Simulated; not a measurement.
How long does r²SCAN take for HfGe2As4?

The system is a slab of composition HfGe2As4. A run at the r²SCAN level (7 atoms, 12×12×1 k mesh) took 29 s, on 4 threads of an Arm Neoverse V2. Every run below took under five minutes.

Cell: 7 atoms, edges of 3.842, 3.842 and 43.485 Å, angles of 90°, 90° and 120°. Single points with forces, stress and bands on a path, computed with an electronic-structure code. Settings: a 12×12×1 k mesh; no spin polarisation. Each run used 4 threads of an Arm Neoverse V2.

Method  Basis        Gap (eV)  Largest force (eV/Å)  Wall time
PBE     PAW, 420 eV  none      0.323                 16 s
r²SCAN  PAW, 500 eV  none      0.004                 29 s

No ratio is drawn from the two times, since the runs differ in settings.

Another structure of this composition, at the start: 7 atoms, edges of 3.873, 3.873 and 43.485 Å, angles of 90°, 90° and 120°. Relaxation of the atoms and part of the cell, run with an electronic-structure code. Further output: fields on a grid. Settings: plane waves to 500 eV with PAW; a 12×12×1 k mesh; no spin polarisation. r²SCAN took 2.0 min on 4 threads of an Arm Neoverse V2. Result: no gap.

The r²SCAN (single point) run was launched with:
    dft run input.yaml --threads 4 --pin off --max-ram 5529MiB --backend cpu --events-out ev --progress --plain --runs-dir out

Times are wall-clock times, each measured once on a host shared with other jobs, which makes it rough. The program was a development build of December 2026, and later builds may differ in speed. The results hold for the settings shown, and need not be converged.
